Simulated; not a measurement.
# Timings for Nb3Au: PBE and r²SCAN

The system is a crystal of composition Nb3Au. A relaxation of cell and atoms at the r²SCAN level (8 atoms, 6×6×6 k mesh) took 72 s, on 2 threads of an Arm Neoverse V1. Every run below took under five minutes.

Starting cell: 8 atoms, space group Pm-3n, edges of 5.215 Å, angles of 90°, 17.73 Å³ per atom. Relaxations of cell and atoms, computed with an electronic-structure code. Settings: no spin polarisation.

| Method | Basis | k mesh | Relaxed volume (Å³/atom) | Gap (eV) | Wall time | Hardware |
| --- | --- | --- | --- | --- | --- | --- |
| PBE | PAW, 420 eV | 8×8×8 | 17.95 | none | 75 s | 1 thread, AMD EPYC 7R43 (Zen 3) |
| r²SCAN | PAW (an earlier set), 500 eV | 6×6×6 | 17.76 | none | 72 s | 2 threads, Arm Neoverse V1 |

No ratio is drawn from the two times, since the runs differ in hardware and settings.

The r²SCAN run was launched with `dft run input.yaml --threads 2 --pin off --max-ram 5632MiB --backend cpu --events-out ev --progress --plain --runs-dir out`.

Each time is the wall time of a single run on a shared host, where other jobs can slow it. The times of the program are those of a development build of December 2026. The results hold for the settings shown, and need not be converged.
